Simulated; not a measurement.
# The cost of calculations on FeHO

FeHO has 3 atoms, and is taken here with a charge of +1 and with spin multiplicity 5, which need not be its ground state. A run at the CCSDT(Q)/def2-SVP level (50 basis functions) finished in 97 s, on 1 thread of an Arm Neoverse V1. Every run below took under five minutes.

Neighbour distances: Fe–O 1.71 Å, O–H 0.97 Å. Single points, computed with an electronic-structure code. Settings: def2-SVP (50 functions); unrestricted. Each run used 1 thread of an Arm Neoverse V1.

| Method | Energy (hartree) | Correlation energy (hartree) | Wall time | Notes |
| --- | --- | --- | --- | --- |
| PBE | −1338.69484 | – | 18 s |  |
| r²SCAN | −1338.96144 | – | 53 s |  |
| HF | −1337.40130 | – | 4.0 s |  |
| B3LYP | −1339.04316 | – | 18 s |  |
| PBE0 | −1338.71192 | – | 18 s |  |
| ωB97M-V | −1338.91468 | – | 1.7 min |  |
| B2PLYP | −1338.65172 | – | 40 s | 10 frozen orbitals |
| RPA@PBE | −1337.85604 | −0.53989 | 30 s | 10 frozen orbitals |
| CCSD(T) | −1337.72341 | −0.32211 | 28 s | 10 frozen orbitals |
| CCSDT(Q) | −1337.72559 | −0.32428 | 97 s | 10 frozen orbitals |

No ratio to PBE is drawn for the higher levels, because of searches for a lower state. CCSDT(Q) lies 2.18 millihartree below CCSD(T).

The CCSDT(Q) run was launched with `dft run in.yaml --threads 1 --pin off --events-out ev --progress --plain --max-ram 2393MiB`.

Times are wall-clock times, each measured once on a host shared with other jobs, which makes it rough. The program was a development build of December 2026, and later builds may differ in speed. Unless noted, its times include a search for a lower state from other starts. The results hold for the settings shown, and need not be converged.
